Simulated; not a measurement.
# C2H2FSe at 2 levels of theory: results, times and hardware

C2H2FSe (SMILES [CH2+]C(F)=[Se]) has 6 atoms, and is taken here with a charge of +1 and with spin multiplicity 1. A run at the r²SCAN-D4/def2-SVP level (84 basis functions) needed 1.9 s, on 2 threads of an Arm Neoverse V1.

Neighbour distances: C–Se 1.87 Å, C–F 1.31 Å, C–C 1.35 Å, C–H 1.08 Å. Single points, run with an electronic-structure code. Each run used 2 threads of an Arm Neoverse V1.

| Method | Basis | Energy (hartree) | Wall time | Notes |
| --- | --- | --- | --- | --- |
| r²SCAN-D4 | def2-SVP (84 functions) | −2577.87229 | 1.9 s | no search from other starts |
| HF | STO-3G (35 functions) | −2547.21931 | 0.26 s |  |

No ratio is drawn from the two times, since the runs differ in settings.

The r²SCAN-D4/def2-SVP run was launched with `dft run input.yaml --threads 2 --pin off --max-ram 4350MiB --events-out events.jsonl --progress --plain --runs-dir runs`.

Times are wall-clock times, each measured once on a host shared with other jobs, which makes it rough. The times of the program are those of a development build of December 2026. Unless noted, its times include a search for a lower state from other starts. Results belong to these settings; their convergence is not shown here.
